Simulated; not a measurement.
# CCl3NSi: results and run times by method

CCl3NSi has 6 atoms, and is taken here with a charge of +1 and with spin multiplicity 2. A run at the PBE0-D4/def2-TZVP level (210 basis functions) finished in 36 s, on 2 threads of an AMD EPYC 7R13 (Zen 3).

Neighbour distances: Si–Cl 2.03 Å, Si–C 1.84 Å, C–N 1.16 Å. Single points, computed with an electronic-structure code. Settings: def2-TZVP (210 functions); unrestricted; no search from other starts. Hardware for each run: 2 threads of an AMD EPYC 7R13 (Zen 3).

| Method | Energy (hartree) | Wall time | Notes |
| --- | --- | --- | --- |
| PBE-D4 | −1761.96503 | 20 s | started from an earlier run |
| CAM-B3LYP-D4 | −1762.74966 | 33 s | started from an earlier run |
| PBE0-D4 | −1762.07437 | 36 s |  |

No ratio to PBE-D4 is drawn for CAM-B3LYP-D4 or PBE0-D4, because of different settings or a start from an earlier run.

The PBE0-D4 run was launched with `dft run in.yaml --threads 2 --pin off --events-out ev --progress --plain --max-ram 32768MiB --backend cpu`.

Each time is the wall time of a single run on a host shared with other jobs, which makes it rough. The program was a development build of December 2026, and later builds may differ in speed. Results belong to these settings; their convergence is not shown here.
